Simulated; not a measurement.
# GeHSF at 2 levels of theory: results, times and hardware

GeHSF (SMILES F.[S+]#[Ge-]) has 4 atoms, and is taken here as neutral and with spin multiplicity 1. A run at the r²SCAN-D4/def2-SVP level (69 basis functions) finished in 2.6 s, on 1 thread of an Intel Xeon at 2.5 GHz (Skylake/Cascade Lake). Every run below took under ten seconds.

Neighbour distances: Ge–S 2.04 Å, F–H 0.94 Å. No bond of normal length joins HF and GeS, which come within 2.24 Å. Single points, computed with an electronic-structure code. Hardware for each run: 1 thread of an Intel Xeon at 2.5 GHz (Skylake/Cascade Lake).
- r²SCAN-D4 (def2-SVP, 69 functions; no search from other starts): 2.6 s; energy −2575.12451 hartree
- HF (STO-3G, 33 functions): 0.73 s; energy −2543.48009 hartree

No cost ratio is given, since the runs differ in settings.

The r²SCAN-D4/def2-SVP run was launched with `dft run input.yaml --threads 1 --pin off --max-ram 2610MiB --events-out events.jsonl --progress --plain --runs-dir runs`.

Each time is the wall time of a single run on a host shared with other jobs, which makes it rough. The program was a development build of December 2026, and later builds may differ in speed. Unless noted, its times include a search for a lower state from other starts. Results belong to these settings; their convergence is not shown here.
